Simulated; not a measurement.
# How long does HSE06 take for Ga15As16P?

The system is a supercell of composition Ga15As16P with a charge of +2 per cell. A run at the HSE06 level (32 atoms, 1×1×1 shifted k mesh) took 2.2 min, on 8 threads of an Arm Neoverse V2, building on an earlier run. Every run below took under five minutes.

Cell: 32 atoms, edges of 9.812 Å, angles of 109.5°, 22.72 Å³ per atom. Single points with forces, computed with an electronic-structure code. Settings: a 1×1×1 shifted k mesh; no spin polarisation. Hardware for each run: 8 threads of an Arm Neoverse V2.

| Method | Basis | Gap (eV) | Largest force (eV/Å) | Wall time | Notes |
| --- | --- | --- | --- | --- | --- |
| LDA | PAW (an earlier set), 420 eV | 0.97 | 0.035 | 7.5 s |  |
| PBE | PAW (an earlier set), 550 eV | 1.07 | 0.027 | 10 s |  |
| r²SCAN | PAW (an earlier set), 500 eV | 1.35 | 0.043 | 13 s |  |
| HSE06 | PAW (an earlier set), 420 eV | – | 0.116 | 2.2 min | started from an earlier run; also populations and analysis of states |

No ratio to PBE is drawn for r²SCAN or HSE06, since the runs differ in settings. At one k point in this cell, the results of HSE06 may be off.

The HSE06 run was launched with `dft run input.yaml --threads 8 --pin off --max-ram 19783MiB --backend cpu --events-out ev --progress --plain --runs-dir out`.

Times are wall-clock times, each measured once on a host shared with other jobs, which makes it rough. The times of the program are those of a development build of December 2026. Gaps lie between the cell's highest filled and lowest empty level on the k mesh. The 1×1×1 mesh is coarse, and a denser one would cost more. The results hold for the settings shown, and need not be converged.
